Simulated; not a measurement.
# What PBE and PBE0 cost for In11P11H28

In11P11H28 has 50 atoms, and is taken here with a charge of +1 and with spin multiplicity 2. A run at the PBE0-D4/def2-SVP level (624 basis functions) took 17 s, on one NVIDIA H100 GPU and 4 threads of an AMD EPYC 7R13 (Zen 3).

Neighbour distances: In–P 2.53 to 2.67 Å, In–H 1.73 to 1.75 Å, P–H 1.43 Å. Single points, run with an electronic-structure code. Settings: def2-SVP (624 functions); unrestricted; no search from other starts; density fitting; core potential. Each run used one NVIDIA H100 GPU and 4 threads of an AMD EPYC 7R13 (Zen 3).
- PBE-D4 (started from an earlier run): 15 s; energy −5860.48127 hartree
- PBE0-D4: 17 s; energy −5860.84621 hartree

No cost ratio is given, since the runs differ in settings.

The PBE0-D4 run was launched with `dft run in.yaml --threads 4 --pin off --events-out ev --progress --plain --max-ram 66560MiB --backend cuda --devices 0, --max-vram 37GiB`.

Each time is the wall time of a single run on a host shared with other jobs, which makes it rough. Other jobs may have used the GPU too. The program was a development build of December 2026, and later builds may differ in speed. The results hold for the settings shown, and need not be converged.
